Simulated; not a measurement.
# How long does CCSD(T) take for C2InO2?

C2InO2 (SMILES O=C=[C][O][In]) has 5 atoms, and is taken here as neutral and with spin multiplicity 2. A run at the CCSD(T)/def2-SVP level (82 basis functions) took 52 s, on 1 thread of an Arm Neoverse V1.

Neighbour distances: In–O 2.15 Å, C–O 1.20 to 1.27 Å, C–C 1.32 Å. Single points, computed with an electronic-structure code. Settings: unrestricted; core potential. Each run used 1 thread of an Arm Neoverse V1.
- MP2 (def2-TZVPP, 174 functions; 8 frozen orbitals): 62 s; energy −415.68759 hartree, correlation energy −0.98758 hartree
- CCSD(T) (def2-SVP, 82 functions; 8 frozen orbitals): 52 s; energy −415.12788 hartree, correlation energy −0.70285 hartree

No ratio is drawn from the two times, since the runs differ in settings. ⟨S²⟩ of the unrestricted determinant reaches 1.06, against 0.75 for a pure spin state.

Another geometry was used too. Neighbour distances: In–O 2.03 Å, C–O 1.20 to 1.28 Å, C–C 1.27 Å. Single point, run with an electronic-structure code. Settings: def2-SVP (82 functions); unrestricted; no search from other starts; core potential. r²SCAN-D4 took 5.4 s on 1 thread of an Arm Neoverse V1. Result: energy −416.51366 hartree.

The CCSD(T)/def2-SVP run was launched with `dft run input.yaml --threads 1 --pin off --max-ram 2610MiB --events-out events.jsonl --progress --plain --runs-dir runs`.

Times are wall-clock times, each measured once on a shared host, where other jobs can slow it. The program was a development build of December 2026, and later builds may differ in speed. Unless noted, its times include a search for a lower state from other starts. Results belong to these settings; their convergence is not shown here.
